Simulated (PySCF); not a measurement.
# How long does PBE0 take for C10H14?

C10H14 (SMILES CCc1ccc(CC)cc1) has 24 atoms, and is taken here as neutral and with spin multiplicity 1. An NMR calculation at the PBE0/pcSseg-1 level (240 basis functions) finished in 61 s in PySCF, on 1 thread of an Arm Neoverse V1. Every run below took under five minutes.

Neighbour distances: C–C 1.39 to 1.53 Å, C–H 1.09 to 1.10 Å. NMR calculations, run with PySCF 2.14.0 (with in-house routines). Settings: pcSseg-1 (240 functions); density fitting. Each run used 1 thread of an Arm Neoverse V1.

| Method | Mean C shielding (ppm) | Mean H shielding (ppm) | HOMO–LUMO gap (eV) | Wall time | Notes |
| --- | --- | --- | --- | --- | --- |
| PBE | 86.8 | 27.97 | 4.74 | 75 s |  |
| PBE0 | 90.3 | 28.02 | 6.61 | 61 s | also field gradients |

No cost ratio is given, since the runs differ in settings.

Times are wall-clock times, each measured once on a shared host, where other jobs can slow it. The results hold for the settings shown, and need not be converged.
